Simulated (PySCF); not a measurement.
# CeNH3F4 at 4 levels of theory: results, times and hardware

CeNH3F4 has 9 atoms, and is taken here as neutral and with spin multiplicity 1. A run at the B3LYP level (115 basis functions) needed 6.5 s in PySCF, on 2 threads of an Arm Neoverse V2, building on an earlier run.

Neighbour distances: Ce–F 2.06 to 2.07 Å, Ce–N 2.67 Å, N–H 1.03 Å. Single points with forces, computed with PySCF 2.14.0. Settings: Ce lcecp-2-SVP with ECP46, F def2-SVP, N def2-SVP, H def2-SVP (115 functions); density fitting; started from an earlier run. Hardware for each run: 2 threads of an Arm Neoverse V2.
- BLYP: 6.9 s; energy −494.41199 hartree, HOMO–LUMO gap 7.00 eV, dipole 5.16 D
- PBE: 6.6 s; energy −494.07582 hartree, HOMO–LUMO gap 7.06 eV, dipole 5.19 D
- B3LYP: 6.5 s; energy −494.50163 hartree, HOMO–LUMO gap 9.02 eV, dipole 5.27 D
- PBE0: 6.3 s; energy −494.03777 hartree, HOMO–LUMO gap 9.57 eV, dipole 5.31 D

No ratio to PBE is drawn for B3LYP or PBE0, because of a start from an earlier run.

The B3LYP run was launched with `OMP_NUM_THREADS=2 python run.py`.

Times are wall-clock times, each measured once on a host shared with other jobs, which makes it rough. The results hold for the settings shown, and need not be converged.
